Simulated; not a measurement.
# Pt4SeS3: results and run times by method

The system is a crystal of composition Pt4SeS3. A run at the HSE06 level (8 atoms, 4×4×2 k mesh) finished in 2.2 min, on 4 threads of an Arm Neoverse V1. Every run below took under five minutes.

Cell: 8 atoms, space group P-4m2, edges of 3.538, 3.538 and 12.391 Å, angles of 90°, 19.38 Å³ per atom. Single points with forces, stress and bands on a path, computed with an electronic-structure code. Settings: no spin polarisation. Each one ran with 4 threads of an Arm Neoverse V1.
- PBE (plane waves to 420 eV with PAW; 8×8×2 mesh): 26 s; gap 0.30 eV, pressure 2.7 GPa, largest force 0.061 eV/Å
- r²SCAN (plane waves to 500 eV with PAW; 8×8×2 mesh): 24 s; gap 0.62 eV, pressure 0.0 GPa, largest force 0.001 eV/Å
- HSE06 (plane waves to 420 eV with PAW; 4×4×2 mesh; also fields on a grid): 2.2 min; gap 1.58 eV, pressure −0.5 GPa, largest force 0.055 eV/Å
- PBE0 (plane waves to 420 eV with PAW; 4×4×2 mesh): 2.2 min; gap 2.30 eV, pressure −0.5 GPa, largest force 0.056 eV/Å

No ratio to PBE is drawn for r²SCAN, HSE06 or PBE0, since the runs differ in settings.

Starting cell: 8 atoms, space group P-4m2, edges of 3.576, 3.576 and 12.397 Å, angles of 90°, 19.82 Å³ per atom. Relaxation of cell and atoms, computed with an electronic-structure code. Settings: plane waves to 500 eV with PAW; a 6×6×2 k mesh; no spin polarisation. r²SCAN took 56 s on 4 threads of an Arm Neoverse V1. Result: relaxed volume 19.38 Å³/atom, gap 0.62 eV.

The HSE06 run was launched with `dft run input.yaml --threads 4 --pin off --max-ram 5529MiB --backend cpu --events-out ev --progress --plain --runs-dir out`.

Each time is the wall time of a single run on a shared host, where other jobs can slow it. The program was a development build of December 2026, and later builds may differ in speed. Gaps are read on the k mesh, which can miss the band edges. The results hold for the settings shown, and need not be converged.
